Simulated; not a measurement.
# How long does PBE0 take for C2H6SeZn?

C2H6SeZn has 10 atoms, and is taken here as neutral and with spin multiplicity 3, which need not be its ground state. A run at the PBE0-D4/def2-TZVP level (194 basis functions) took 11 s, on 4 threads of an Intel Xeon Platinum 8259CL (Cascade Lake).

Neighbour distances: Zn–Se 2.31 Å, C–Se 1.99 Å, Zn–C 1.94 Å, C–H 1.11 Å. Single points, run with an electronic-structure code. Settings: def2-TZVP (194 functions); unrestricted; no search from other starts. Hardware for each run: 4 threads of an Intel Xeon Platinum 8259CL (Cascade Lake).
- PBE-D4 (started from an earlier run): 7.0 s; energy −4259.95228 hartree
- r²SCAN-D4 (started from an earlier run): 10 s; energy −4260.61189 hartree
- PBE0-D4: 11 s; energy −4260.05605 hartree

No ratio to PBE-D4 is drawn for r²SCAN-D4 or PBE0-D4, because of different settings or a start from an earlier run.

The PBE0-D4 run was launched with `dft run in.yaml --threads 4 --pin off --events-out ev --progress --plain --max-ram 3916MiB`.

Times are wall-clock times, each measured once on a host shared with other jobs, which makes it rough. The program was a development build of December 2026, and later builds may differ in speed. The results hold for the settings shown, and need not be converged.
